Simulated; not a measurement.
# Timings for C2H8BSi: HF and r²SCAN

C2H8BSi (SMILES CCB[SiH2+]) has 12 atoms, and is taken here with a charge of +1 and with spin multiplicity 1. A run at the r²SCAN-D4/def2-SVP level (100 basis functions) took 1.8 s, on 2 threads of an Arm Neoverse V2. Every run below took under ten seconds.

Neighbour distances include: B–Si 1.95 Å, C–C 1.53 Å, B–C 1.56 Å, Si–H 1.47 Å. Single points, run with an electronic-structure code. Hardware for each run: 2 threads of an Arm Neoverse V2.
- r²SCAN-D4 (def2-SVP, 100 functions; no search from other starts): 1.8 s; energy −394.74717 hartree
- HF (STO-3G, 32 functions): 0.10 s; energy −389.22291 hartree

No cost ratio is given, since the runs differ in settings.

The r²SCAN-D4/def2-SVP run was launched with `dft run input.yaml --threads 2 --pin off --max-ram 4350MiB --events-out events.jsonl --progress --plain --runs-dir runs`.

Times are wall-clock times, each measured once on a host shared with other jobs, which makes it rough. The times of the program are those of a development build of December 2026. Unless noted, its times include a search for a lower state from other starts. The results hold for the settings shown, and need not be converged.
